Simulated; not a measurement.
# Timings for C15H14S5: PBE, PBE0 and more

C15H14S5 has 34 atoms, and is taken here with a charge of −1 and with spin multiplicity 2. A run at the PBE0-D4/def2-TZVP level (734 basis functions) needed 13 s, on one NVIDIA H100 GPU and 2 threads of an AMD EPYC 7R13 (Zen 3).

Neighbour distances: C–S 1.74 to 1.76 Å, C–C 1.38 to 1.50 Å, S–H 1.36 Å, C–H 1.09 to 1.10 Å. Single points, computed with an electronic-structure code. Settings: def2-TZVP (734 functions); unrestricted; no search from other starts; density fitting. Each one ran with one NVIDIA H100 GPU and 2 threads of an AMD EPYC 7R13 (Zen 3).
- PBE-D4 (started from an earlier run): 10 s; energy −2569.76088 hartree
- B97M-V (started from an earlier run): 9.1 s; energy −2570.83011 hartree
- PBE0-D4: 13 s; energy −2569.95618 hartree

No ratio to PBE-D4 is drawn for B97M-V or PBE0-D4, because of different settings or a start from an earlier run. The highest filled level lies above zero in at least one run, where the extra charge is then held only by the finite basis.

The PBE0-D4 run was launched with `dft run in.yaml --threads 2 --pin off --events-out ev --progress --plain --max-ram 32768MiB --backend cuda --devices 0, --max-vram 18GiB`.

Each time is the wall time of a single run on a shared host, where other jobs can slow it. Other jobs may have used the GPU too. The times of the program are those of a development build of December 2026. Results belong to these settings; their convergence is not shown here.
